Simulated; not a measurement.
# The cost of calculations on C5H5ClN2S

C5H5ClN2S (SMILES CN=Cc1sncc1Cl) has 14 atoms, and is taken here as neutral and with spin multiplicity 1. A run at the CCSD(T)/def2-SVP level (159 basis functions) needed 16 s, on 4 threads of an AMD EPYC 9R45 (Zen 5).

Neighbour distances include: C–Cl 1.73 Å, N–S 1.67 Å, C–S 1.74 Å, C–N 1.27 to 1.44 Å. Single points, run with an electronic-structure code. Each one ran with 4 threads of an AMD EPYC 9R45 (Zen 5).

| Method | Basis | Energy (hartree) | Correlation energy (hartree) | Wall time | Notes |
| --- | --- | --- | --- | --- | --- |
| MP2 | def2-TZVPP (371 functions) | −1159.81634 | −1.56509 | 5.7 s | 17 frozen orbitals |
| CCSD(T) | def2-SVP (159 functions) | −1158.96767 | −1.36140 | 16 s | 17 frozen orbitals |

No ratio is drawn from the two times, since the runs differ in settings.

Another geometry was used too. Neighbour distances include: C–Cl 1.72 Å, N–S 1.63 Å, C–S 1.73 Å, C–N 1.26 to 1.43 Å. Single point, run with an electronic-structure code. Settings: def2-SVP (159 functions); no search from other starts. r²SCAN-D4 took 0.92 s on 4 threads of an AMD EPYC 9R45 (Zen 5). Result: energy −1160.67037 hartree.

The CCSD(T)/def2-SVP run was launched with `dft run input.yaml --threads 4 --pin off --max-ram 7830MiB --events-out events.jsonl --progress --plain --runs-dir runs`.

Each time is the wall time of a single run on a shared host, where other jobs can slow it. The times of the program are those of a development build of December 2026. Unless noted, its times include a search for a lower state from other starts. The results hold for the settings shown, and need not be converged.
